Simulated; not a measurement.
# How long does PBE0 take for C2H4S?

C2H4S (SMILES C[CH][S-]) has 7 atoms, and is taken here with a charge of −1 and with spin multiplicity 2. A run at the PBE0/def2-SVP level (66 basis functions) finished in 16 s, on 1 thread of an Arm Neoverse N1. Every run below took under five minutes.

Neighbour distances: C–S 1.70 Å, C–C 1.49 Å, C–H 1.09 to 1.11 Å. Single points, computed with an electronic-structure code. Hardware for each run: 1 thread of an Arm Neoverse N1.
- BLYP (6-31G, 39 functions; unrestricted; also forces): 7.8 s; energy −476.66755 hartree
- HF (def2-SVP, 66 functions; unrestricted; also forces): 4.2 s; energy −475.36254 hartree
- B3LYP (6-31G*, 57 functions; unrestricted; also forces): 14 s; energy −476.78219 hartree
- PBE0 (def2-SVP, 66 functions; unrestricted; also forces): 16 s; energy −476.35721 hartree
- CCSD(T) (STO-3G, 23 functions; 7 frozen orbitals; unrestricted; also forces): 1.9 s; energy −470.22261 hartree, correlation energy −0.14880 hartree
- CCSDTQ (ANO-RCC-MB, 23 functions; 7 frozen orbitals; restricted open-shell): 2.5 min; energy −476.66607 hartree, correlation energy −0.13833 hartree

No ratio to BLYP/6-31G is drawn for the higher levels, since the runs differ in settings. The highest filled level lies above zero in at least one run, where the extra charge is then held only by the finite basis.

The PBE0/def2-SVP run was launched with `dft run run.yaml --threads 1 --pin off --max-ram 2610MiB --events-out events.jsonl --progress --plain --runs-dir runs`.

Times are wall-clock times, each measured once on a host shared with other jobs, which makes it rough. The times of the program are those of a development build of December 2026. Unless noted, its times include a search for a lower state from other starts. Results belong to these settings; their convergence is not shown here.
